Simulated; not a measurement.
GaSiNH8O3 at 2 levels of theory: results, times and hardware

GaSiNH8O3 (SMILES [NH3+][GaH2-][O][SiH](O)O) has 14 atoms, and is taken here as neutral and with spin multiplicity 3, which need not be its ground state. A run at the PBE0/def2-SVPD level (215 basis functions) took 59 s, on 2 threads of an Intel Xeon Platinum 8259CL (Cascade Lake). Every run below took under a minute.

Neighbour distances include: Ga–O 1.86 Å, Ga–N 2.11 Å, Si–O 1.61 to 1.69 Å, Ga–H 1.57 to 1.58 Å. Single point, run with an electronic-structure code. Settings: def2-SVPD (215 functions); unrestricted. PBE0 took 59 s on 2 threads of an Intel Xeon Platinum 8259CL (Cascade Lake). Result: energy −2498.34498 hartree.

Another geometry was used too. Neighbour distances include: Ga–O 1.78 Å, Ga–N 2.16 Å, Si–O 1.60 to 1.65 Å, Ga–H 1.54 to 1.55 Å. Single point, run with an electronic-structure code. Settings: def2-SVP (146 functions); unrestricted; no search from other starts. r²SCAN-D4 took 13 s on 2 threads of an Intel Xeon Platinum 8259CL (Cascade Lake). Result: energy −2498.81408 hartree.

The PBE0/def2-SVPD run was launched with:
    dft run input.yaml --threads 2 --pin off --max-ram 6090MiB --events-out events.jsonl --progress --plain --runs-dir runs

Each time is the wall time of a single run on a shared host, where other jobs can slow it. The program was a development build of December 2026, and later builds may differ in speed. Unless noted, its times include a search for a lower state from other starts. Results belong to these settings; their convergence is not shown here.
